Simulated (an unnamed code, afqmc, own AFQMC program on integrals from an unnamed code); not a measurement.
AlB: results and run times by method

AlB has 2 atoms, and is taken here as neutral and with spin multiplicity 1. A run at the full CI/cc-pVDZ level (32 basis functions) took 16 s in the unnamed code, on 1 thread of an Arm Neoverse V1.

No bond of normal length joins B and Al, which come within 3.39 Å. The geometry need not be a minimum. Single points, run with the unnamed code. Each run used 1 thread of an Arm Neoverse V1.

Method          Basis                     Energy (hartree)  Correlation energy (hartree)  Dipole (D)  Wall time  Notes
PBE             cc-pVDZ (32 functions)    −266.86642        –                             –           6.0 s      unrestricted
r²SCAN          cc-pVDZ (32 functions)    −266.99033        –                             2.11        19 s       unrestricted; also forces
HF              cc-pVDZ (32 functions)    −266.40706        –                             –           1.4 s      unrestricted
B3LYP           cc-pVDZ (32 functions)    −267.06846        –                             –           8.0 s      unrestricted
PBE0            cc-pVDZ (32 functions)    −266.87772        –                             –           0.45 s
ωB97M-V         cc-pVDZ (32 functions)    −267.01075        –                             2.03        20 s       unrestricted; also forces
B2PLYP          cc-pVDZ (32 functions)    −266.88995        –                             –           7.0 s      6 frozen orbitals; unrestricted
MP2             def2-TZVP (68 functions)  −266.49292        −0.11426                      –           1.2 s      6 frozen orbitals; also forces
RPA@PBE         cc-pVDZ (32 functions)    −266.60612        −0.23218                      –           8.0 s      6 frozen orbitals; unrestricted
MRCISD+Q(2,2)   cc-pVDZ (32 functions)    −266.53310        –                             –           1.2 s      frozen core
SC-NEVPT2(2,2)  cc-pVDZ (32 functions)    −266.48906        –                             –           0.91 s     frozen core
CCSD(T)         cc-pVDZ (32 functions)    −266.52739        −0.15200                      –           0.97 s     6 frozen orbitals; also forces
CCSD(T)         def2-SVPD (44 functions)  −266.82154        −0.15359                      –           0.76 s     6 frozen orbitals; no search from other starts; scalar-relativistic; also forces
BCCD(T)         cc-pVDZ (32 functions)    −266.52736        −0.15196                      –           0.94 s     6 frozen orbitals
CCSDT(Q)        cc-pVDZ (32 functions)    −266.52975        −0.15435                      –           1.7 s      6 frozen orbitals
CCSDTQ          cc-pVDZ (32 functions)    −266.52991        −0.15452                      –           16 s       6 frozen orbitals
full CI         cc-pVDZ (32 functions)    −266.52996        –                             –           16 s       6 frozen orbitals

With matching settings and hardware, CCSDTQ/cc-pVDZ took about 13 times as long as MRCISD+Q(2,2)/cc-pVDZ, and full CI/cc-pVDZ about 13 times. No ratio to MRCISD+Q(2,2)/cc-pVDZ is drawn for CCSD(T)/cc-pVDZ, CCSD(T)/def2-SVPD or BCCD(T)/cc-pVDZ, because of different settings or a very short run. ⟨S²⟩ of the unrestricted determinant reaches 1.09, against 0.00 for a pure spin state. CCSDTQ/cc-pVDZ lies 2.52 millihartree below CCSD(T)/cc-pVDZ.

Another geometry was used too. Neighbour distances: Al–B 2.08 Å. The geometry need not be a minimum. Single points, run with afqmc (an in-house AFQMC program). Settings: cc-pVDZ (32 functions); 6 correlated electrons; integrals made beforehand.

Method    Energy (hartree)  Hardware                                            Notes
AFQMC/HF  −266.54016        1 thread, Arm Neoverse V2                           phaseless, with the HF trial state; statistical error 1.79 millihartree
AFQMC/HF  −266.54167        1 × NVIDIA H100 + 2 threads, AMD EPYC 7R13 (Zen 3)  phaseless, with the HF trial state; statistical error 0.71 millihartree

Another geometry was used too. Neighbour distances: Al–B 2.49 Å. The geometry need not be a minimum. Single points, run with the unnamed code. Settings: cc-pVDZ (32 functions).

Method   Energy (hartree)  Correlation energy (hartree)  Wall time  Hardware                                           Notes
PBE      −266.89927        –                             4.8 s      1 thread, AMD EPYC 7R13 (Zen 3)                    unrestricted
CCSDTQ   −266.54891        −0.14097                      5.5 s      1 × NVIDIA H100 + 1 thread, AMD EPYC 7R13 (Zen 3)  6 frozen orbitals
full CI  −266.54898        –                             9.0 s      1 × NVIDIA H100 + 1 thread, AMD EPYC 7R13 (Zen 3)  6 frozen orbitals

No ratio to PBE is drawn for CCSDTQ or full CI, since the runs differ in hardware and settings. ⟨S²⟩ of the unrestricted determinant reaches 1.02, against 0.00 for a pure spin state.

The full CI/cc-pVDZ (CPU) run was launched with:
    dft run in.yaml --threads 1 --pin off --events-out ev --progress --plain --max-ram 2393MiB

Each time is the wall time of a single run on a host shared with other jobs, which makes it rough. Other jobs may have used the GPU too. The times of the unnamed code are those of a development build of December 2026. Unless noted, its times include a search for a lower state from other starts. The results hold for the settings shown, and need not be converged.
